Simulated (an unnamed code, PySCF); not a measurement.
Si2NH6F at 13 levels of theory: results, times and hardware

Si2NH6F (SMILES N[SiH2][SiH2]F) has 10 atoms, and is taken here as neutral and with spin multiplicity 1. A run at the CCSD(T)/def2-TZVPP level (230 basis functions) took 2.3 min in the unnamed code, on 2 threads of an Arm Neoverse V1.

Neighbour distances include: Si–Si 2.35 Å, Si–F 1.61 Å, Si–N 1.72 Å, Si–H 1.49 to 1.50 Å. Single points, computed with the unnamed code. Hardware for each run: 2 threads of an Arm Neoverse V1.

Method        Basis                       Energy (hartree)  Correlation energy (hartree)  HOMO–LUMO gap (eV)  Dipole (D)  Wall time  Notes
BLYP-D4       def2-TZVPP (230 functions)  −737.33205        –                             4.56                –           3.1 s
revPBE-D4     def2-TZVPP (230 functions)  −737.19861        –                             4.58                –           3.1 s
B97M-V        def2-TZVPP (230 functions)  −737.16311        –                             5.05                –           13 s
r²SCAN-D4     def2-TZVPP (230 functions)  −737.23170        –                             5.14                1.55        7.0 s      also forces
CAM-B3LYP-D4  def2-TZVPP (230 functions)  −737.33087        –                             9.15                –           4.4 s
HSE06-D4      def2-TZVPP (230 functions)  −736.93422        –                             5.96                –           4.4 s
PBE0-D4       def2-TZVPP (230 functions)  −736.95521        –                             6.74                –           4.5 s
B2PLYP        def2-TZVPP (230 functions)  −737.01769        –                             –                   –           7.5 s      12 frozen orbitals
MP2           def2-QZVPP (434 functions)  −736.22439        −0.77208                      –                   –           28 s       12 frozen orbitals
RPA@PBE       def2-TZVPP (230 functions)  −736.57162        −1.20301                      –                   –           7.0 s      12 frozen orbitals
CCSD(T)       def2-TZVPP (230 functions)  −736.20698        −0.78096                      –                   –           2.3 min    12 frozen orbitals

At the same numerical settings on the same kind of machine, B2PLYP/def2-TZVPP took about 2.4 times as long as BLYP-D4/def2-TZVPP, RPA@PBE/def2-TZVPP about 2.3 times and CCSD(T)/def2-TZVPP about 44 times. No ratio to BLYP-D4/def2-TZVPP is drawn for r²SCAN-D4/def2-TZVPP or MP2/def2-QZVPP, since the runs differ in settings.

Another geometry was used too. Neighbour distances include: Si–Si 2.34 Å, Si–F 1.63 Å, Si–N 1.74 Å, Si–H 1.49 to 1.50 Å. NMR calculations, run with PySCF 2.14.0 (with in-house routines). Settings: pcSseg-2 (242 functions); density fitting. Hardware for each run: 1 thread of an Arm Neoverse V1.

Method  Mean H shielding (ppm)  HOMO–LUMO gap (eV)
PBE     27.64                   4.48
PBE0    27.81                   6.63

The CCSD(T)/def2-TZVPP run was launched with:
    dft run in.yaml --threads 2 --pin off --events-out ev --progress --plain --max-ram 4352MiB

Each time is the wall time of a single run on a shared host, where other jobs can slow it. The times of the unnamed code are those of a development build of December 2026. Unless noted, its times include a search for a lower state from other starts. Results belong to these settings; their convergence is not shown here.
